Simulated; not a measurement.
# What PBE and CAM-B3LYP cost for C3H8SSi

C3H8SSi has 13 atoms, and is taken here with a charge of −1 and with spin multiplicity 2. A run at the CAM-B3LYP/def2-SVPD level (175 basis functions) needed 6.5 s, on 4 threads of an Arm Neoverse V1. Every run below took under ten seconds.

Neighbour distances include: C–S 1.61 Å, Si–C 1.87 to 1.89 Å, C–C 1.53 Å, Si–H 1.49 Å. Single point, run with an electronic-structure code. Settings: def2-SVPD (175 functions); unrestricted. CAM-B3LYP took 6.5 s on 4 threads of an Arm Neoverse V1. Result: energy −806.46765 hartree.

Another geometry was used too. Neighbour distances include: C–S 1.71 Å, Si–C 1.70 to 2.03 Å, C–C 1.76 Å, Si–H 1.42 to 1.44 Å. No bond of normal length joins C3H6SSi, H and H, which come within 1.36 Å. The geometry need not be a minimum. Single point, computed with an electronic-structure code. Settings: cc-pVTZ (270 functions); unrestricted. PBE-D3(BJ)-ATM took 7.0 s on 4 threads of an Arm Neoverse V1. Result: energy −806.19555 hartree.

The CAM-B3LYP/def2-SVPD run was launched with `dft run in.yaml --threads 4 --pin off --events-out ev --progress --plain --max-ram 10444MiB`.

Each time is the wall time of a single run on a host shared with other jobs, which makes it rough. The program was a development build of December 2026, and later builds may differ in speed. Unless noted, its times include a search for a lower state from other starts. Results belong to these settings; their convergence is not shown here.
